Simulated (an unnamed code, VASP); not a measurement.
# AgO at 2 levels of theory: results, times and hardware

The system is a crystal of composition AgO. A run at the HSE06 level (16 atoms, 2×2×2 k mesh) finished in 11 min in VASP, on one NVIDIA H100 GPU and 4 MPI ranks on an AMD EPYC 7R13 (Zen 3).

Cell: 16 atoms, space group I4_1/a, edges of 6.678 Å, angles of 118.5°, 118.5° and 92.6°, 13.45 Å³ per atom. Single points with forces and stress, computed with VASP 6.6.1. Settings: no spin polarisation.
- r²SCAN (plane waves to 660 eV with PAW (Ag, O); 4×4×4 mesh): 18 min with 1 MPI rank on an Intel Xeon; gap 0.29 eV, pressure −0.2 GPa, largest force 0.034 eV/Å
- HSE06 (plane waves to 520 eV with PAW (Ag, O); 2×2×2 mesh; PRECFOCK = Fast): 11 min on one NVIDIA H100 GPU and 4 MPI ranks on an AMD EPYC 7R13 (Zen 3); gap 1.09 eV, pressure −0.5 GPa, largest force 0.543 eV/Å

No cost ratio is given, since the runs differ in hardware and settings. The times of r²SCAN and HSE06 include a first step with PBE, which took 6.4 min and 1.9 min. A busy host probably lengthened the run of HSE06.

Starting cell: 16 atoms, space group I4_1/a, edges of 6.644 Å, angles of 118.1°, 118.1° and 93.3°, 13.31 Å³ per atom. Relaxation of cell and atoms, computed with the unnamed code. Settings: plane waves to 500 eV with PAW (an earlier set); a 4×4×4 k mesh; no spin polarisation; r²SCAN. Result: relaxed volume 13.45 Å³/atom, gap 0.30 eV.

Each step of the HSE06 run was launched with `mpirun -np 4 vasp_std > vasp.out`.

Times are wall-clock times, each measured once on a shared host, where other jobs can slow it. Other jobs may have used the GPU too. Gaps are read on the k mesh, which can miss the band edges. The results hold for the settings shown, and need not be converged.
